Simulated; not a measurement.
Timings for CH3NSi: HF and r²SCAN

CH3NSi (SMILES C=[N+]=[SiH]) has 6 atoms, and is taken here with a charge of +1 and with spin multiplicity 2. A run at the r²SCAN-D4/def2-SVP level (61 basis functions) finished in 5.1 s, on 1 thread of an AMD EPYC (Zen 3).

Neighbour distances: Si–N 1.63 Å, C–N 1.27 Å, Si–H 1.44 Å, C–H 1.09 Å. Single points, computed with an electronic-structure code. Settings: unrestricted. Hardware for each run: 1 thread of an AMD EPYC (Zen 3).

Method     Basis                    Energy (hartree)  Wall time  Notes
r²SCAN-D4  def2-SVP (61 functions)  −383.54248        5.1 s      no search from other starts
HF         STO-3G (22 functions)    −378.21907        0.77 s

No cost ratio is given, since the runs differ in settings. ⟨S²⟩ of the unrestricted determinant reaches 1.26, against 0.75 for a pure spin state.

The r²SCAN-D4/def2-SVP run was launched with:
    dft run input.yaml --threads 1 --pin off --max-ram 2610MiB --events-out events.jsonl --progress --plain --runs-dir runs

Times are wall-clock times, each measured once on a shared host, where other jobs can slow it. The times of the program are those of a development build of December 2026. Unless noted, its times include a search for a lower state from other starts. Results belong to these settings; their convergence is not shown here.
